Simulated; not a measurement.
# The cost of calculations on SiSe

SiSe has 2 atoms, and is taken here as neutral and with spin multiplicity 5, which need not be its ground state. A run at the CCSDT(Q)/cc-pVTZ level (77 basis functions) took 99 s, on 1 thread of an Arm Neoverse V1.

Neighbour distances: Si–Se 2.31 Å. Single points, run with an electronic-structure code. Settings: cc-pVTZ (77 functions); unrestricted. Hardware for each run: 1 thread of an Arm Neoverse V1.

| Method | Energy (hartree) | Correlation energy (hartree) | Dipole (D) | Wall time | Notes |
| --- | --- | --- | --- | --- | --- |
| PBE | −2690.42125 | – | – | 6.5 s |  |
| revPBE | −2690.67523 | – | – | 6.5 s |  |
| r²SCAN | −2690.89482 | – | 0.31 | 18 s | also forces |
| HF | −2688.72698 | – | – | 2.6 s |  |
| B3LYP | −2690.97682 | – | – | 11 s |  |
| r²SCANh | −2690.89146 | – | – | 19 s |  |
| ωB97M-V | −2690.76850 | – | 0.59 | 32 s | also forces |
| B2PLYP | −2690.39132 | – | – | 6.5 s | 19 frozen orbitals |
| RPA@PBE | −2689.05213 | −0.35381 | – | 10 s | 19 frozen orbitals |
| CCSD(T) | −2688.93803 | −0.21104 | – | 19 s | 19 frozen orbitals; also forces |
| CCSDT(Q) | −2688.94000 | −0.21302 | – | 99 s | 19 frozen orbitals |

No ratio to PBE is drawn for the higher levels, because of different settings or searches for a lower state. CCSDT(Q) lies 1.97 millihartree below CCSD(T).

The CCSDT(Q) run was launched with `dft run in.yaml --threads 1 --pin off --events-out ev --progress --plain --max-ram 2393MiB`.

Each time is the wall time of a single run on a host shared with other jobs, which makes it rough. The program was a development build of December 2026, and later builds may differ in speed. Unless noted, its times include a search for a lower state from other starts. The results hold for the settings shown, and need not be converged.
